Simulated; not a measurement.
# C5H5BN2: results and run times by method

C5H5BN2 (SMILES Bc1[nH]ccc1C#N) has 13 atoms, and is taken here as neutral and with spin multiplicity 1. A run at the CCSD(T)/def2-SVP level (137 basis functions) needed 17 s, on 2 threads of an Intel Xeon 6975P-C (Granite Rapids). Every run below took under a minute.

Neighbour distances include: C–N 1.17 to 1.39 Å, C–C 1.40 to 1.43 Å, B–C 1.52 Å, N–H 1.02 Å. Single points, run with an electronic-structure code. Hardware for each run: 2 threads of an Intel Xeon 6975P-C (Granite Rapids).

| Method | Basis | Energy (hartree) | Correlation energy (hartree) | Wall time | Notes |
| --- | --- | --- | --- | --- | --- |
| MP2 | def2-TZVPP (318 functions) | −327.19512 | −1.27145 | 11 s | 8 frozen orbitals |
| CCSD(T) | def2-SVP (137 functions) | −326.69436 | −1.13228 | 17 s | 8 frozen orbitals |

No cost ratio is given, since the runs differ in settings.

Another geometry was used too. Neighbour distances include: C–N 1.15 to 1.37 Å, C–C 1.37 to 1.41 Å, B–C 1.52 Å, N–H 1.01 Å. Single point, run with an electronic-structure code. Settings: def2-SVP (137 functions); no search from other starts. r²SCAN-D4 took 1.6 s on 2 threads of an Intel Xeon 6975P-C (Granite Rapids). Result: energy −327.43234 hartree, HOMO–LUMO gap 3.71 eV.

The CCSD(T)/def2-SVP run was launched with `dft run input.yaml --threads 2 --pin off --max-ram 5220MiB --events-out events.jsonl --progress --plain --runs-dir runs`.

Times are wall-clock times, each measured once on a host shared with other jobs, which makes it rough. The program was a development build of December 2026, and later builds may differ in speed. Unless noted, its times include a search for a lower state from other starts. The results hold for the settings shown, and need not be converged.
